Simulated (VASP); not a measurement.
# Timings for RaGe2: LDA, r²SCAN and more

The system is a crystal of composition RaGe2. A run at the r²SCAN level (3 atoms, 8×8×8 k mesh) took 7.8 min in VASP, with 1 MPI rank on an Intel Xeon. Every run below took under ten minutes.

Cell: 3 atoms, space group P6/mmm, edges of 4.597, 4.597 and 5.066 Å, angles of 90°, 90° and 120°, 30.91 Å³ per atom. Single points with forces and stress, run with VASP 6.6.1. Settings: an 8×8×8 k mesh; no spin polarisation.
- LDA (plane waves to 500 eV with PAW (Ge_d, Ra_sv)): 1.7 min with 1 MPI rank on an AMD EPYC (Zen 5); no gap, pressure −3.4 GPa
- PBEsol (plane waves to 500 eV with PAW (Ge_d, Ra_sv)): 1.7 min with 1 MPI rank on an AMD EPYC (Zen 5); no gap, pressure −2.3 GPa
- r²SCAN (plane waves to 550 eV with PAW (Ge_d, Ra_sv)): 7.8 min with 1 MPI rank on an Intel Xeon; no gap, pressure −0.7 GPa

No ratio to LDA is drawn for r²SCAN, since the runs differ in hardware and settings. The time of r²SCAN includes a first step with PBE, which took 1.9 min.

Each step of the r²SCAN run was launched with `mpirun -np 1 vasp_std > vasp.out`.

Times are wall-clock times, each measured once on a shared host, where other jobs can slow it. Results belong to these settings; their convergence is not shown here.
